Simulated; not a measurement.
# The cost of calculations on CH7Al2O4

CH7Al2O4 has 14 atoms, and is taken here as neutral and with spin multiplicity 2. A run at the CCSD(T)/def2-TZVPP level (337 basis functions) needed 22 s, on one NVIDIA H100 GPU and 4 threads of an AMD EPYC 7R13 (Zen 3). Every run below took under a minute.

Neighbour distances: Al–O 1.66 to 2.02 Å, Al–C 1.97 Å, O–H 0.96 to 1.00 Å, C–H 1.09 to 1.10 Å. The geometry need not be a minimum. Single points, run with an electronic-structure code. Settings: unrestricted.

| Method | Basis | Energy (hartree) | Correlation energy (hartree) | Wall time | Hardware | Notes |
| --- | --- | --- | --- | --- | --- | --- |
| LDA | def2-TZVPP (337 functions) | −823.84925 | – | 2.5 s | 1 × NVIDIA H100 + 4 threads, AMD EPYC 7R13 (Zen 3) |  |
| PBE-D4 | def2-TZVPP (337 functions) | −827.84380 | – | 3.1 s | 1 × NVIDIA H100 + 4 threads, AMD EPYC 7R13 (Zen 3) |  |
| B97M-V | def2-TZVPP (337 functions) | −828.27327 | – | 8.0 s | 1 × NVIDIA H100 + 4 threads, AMD EPYC 7R13 (Zen 3) |  |
| r²SCAN-D4 | def2-TZVPP (337 functions) | −828.27325 | – | 4.9 s | 1 × NVIDIA H100 + 4 threads, AMD EPYC 7R13 (Zen 3) |  |
| HF | STO-3G (50 functions) | −815.00561 | – | 0.30 s | 4 threads, AMD EPYC 7R13 (Zen 3) |  |
| B3LYP-D4 | def2-TZVPP (337 functions) | −828.55566 | – | 3.9 s | 1 × NVIDIA H100 + 4 threads, AMD EPYC 7R13 (Zen 3) |  |
| PBE0-D4 | def2-TZVPP (337 functions) | −827.89362 | – | 2.9 s | 1 × NVIDIA H100 + 4 threads, AMD EPYC 7R13 (Zen 3) |  |
| ωB97M-V | def2-TZVPP (337 functions) | −828.34136 | – | 3.1 s | 1 × NVIDIA H100 + 4 threads, AMD EPYC 7R13 (Zen 3) |  |
| PBE-QIDH | def2-TZVPP (337 functions) | −827.67194 | – | 2.7 s | 1 × NVIDIA H100 + 4 threads, AMD EPYC 7R13 (Zen 3) | 15 frozen orbitals |
| MP2 | def2-QZVPP (635 functions) | −827.08585 | −1.39805 | 3.7 s | 1 × NVIDIA H100 + 4 threads, AMD EPYC 7R13 (Zen 3) | 15 frozen orbitals |
| RPA@PBE | def2-TZVPP (337 functions) | −827.59961 | −2.03094 | 4.5 s | 1 × NVIDIA H100 + 4 threads, AMD EPYC 7R13 (Zen 3) | 15 frozen orbitals |
| CCSD(T) | def2-TZVPP (337 functions) | −827.02506 | −1.36921 | 22 s | 1 × NVIDIA H100 + 4 threads, AMD EPYC 7R13 (Zen 3) | 15 frozen orbitals |

No ratio to PBE-D4/def2-TZVPP is drawn for the higher levels, because of different settings or searches for a lower state.

The CCSD(T)/def2-TZVPP run was launched with `dft run in.yaml --threads 4 --pin off --events-out ev --progress --plain --max-ram 46080MiB --backend cuda --devices 0, --max-vram 37GiB`.

Times are wall-clock times, each measured once on a host shared with other jobs, which makes it rough. Other jobs may have used the GPU too. The program was a development build of December 2026, and later builds may differ in speed. Unless noted, its times include a search for a lower state from other starts. Results belong to these settings; their convergence is not shown here.
